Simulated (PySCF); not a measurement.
# What TPSS and PBE0 cost for CH4BBrClS

CH4BBrClS (SMILES CS[BH-](Cl)Br) has 9 atoms, and is taken here with a charge of −1 and with spin multiplicity 1. A run at the PBE0-D3(BJ)/ma-def2-TZVP level (228 basis functions) needed 21 s in PySCF, on 1 thread of an Intel Xeon Platinum 8259CL (Cascade Lake). Every run below took under a minute.

Neighbour distances include: B–Br 2.05 Å, C–S 1.81 Å, B–Cl 1.90 Å, B–S 1.90 Å. Single points, run with PySCF 2.14.0 (with in-house routines). Settings: density fitting. Each run used 1 thread of an Intel Xeon Platinum 8259CL (Cascade Lake).
- TPSS (cc-pVDZ, 111 functions): 22 s; energy −3498.02798 hartree, HOMO–LUMO gap 5.35 eV
- PBE0-D3(BJ) (ma-def2-TZVP, 228 functions): 21 s; energy −3497.47560 hartree, HOMO–LUMO gap 4.94 eV

No cost ratio is given, since the runs differ in settings.

Each time is the wall time of a single run on a host shared with other jobs, which makes it rough. The results hold for the settings shown, and need not be converged.
